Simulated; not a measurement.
# Timings for C4H7FGe: HF and r²SCAN

C4H7FGe (SMILES CCC#[C][GeH2][F]) has 13 atoms, and is taken here as neutral and with spin multiplicity 1. A run at the r²SCAN-D4/def2-SVP level (137 basis functions) took 1.5 s, on 4 threads of an Arm Neoverse V2. Every run below took under ten seconds.

Neighbour distances include: Ge–F 1.75 Å, Ge–C 1.89 Å, C–C 1.21 to 1.53 Å, Ge–H 1.50 Å. Single points, computed with an electronic-structure code. Hardware for each run: 4 threads of an Arm Neoverse V2.

| Method | Basis | Energy (hartree) | Wall time | Notes |
| --- | --- | --- | --- | --- |
| r²SCAN-D4 | def2-SVP (137 functions) | −2332.85487 | 1.5 s | no search from other starts |
| HF | STO-3G (50 functions) | −2303.45627 | 0.18 s |  |

No ratio is drawn from the two times, since the runs differ in settings.

The r²SCAN-D4/def2-SVP run was launched with `dft run input.yaml --threads 4 --pin off --max-ram 7830MiB --events-out events.jsonl --progress --plain --runs-dir runs`.

Each time is the wall time of a single run on a shared host, where other jobs can slow it. The times of the program are those of a development build of December 2026. Unless noted, its times include a search for a lower state from other starts. Results belong to these settings; their convergence is not shown here.
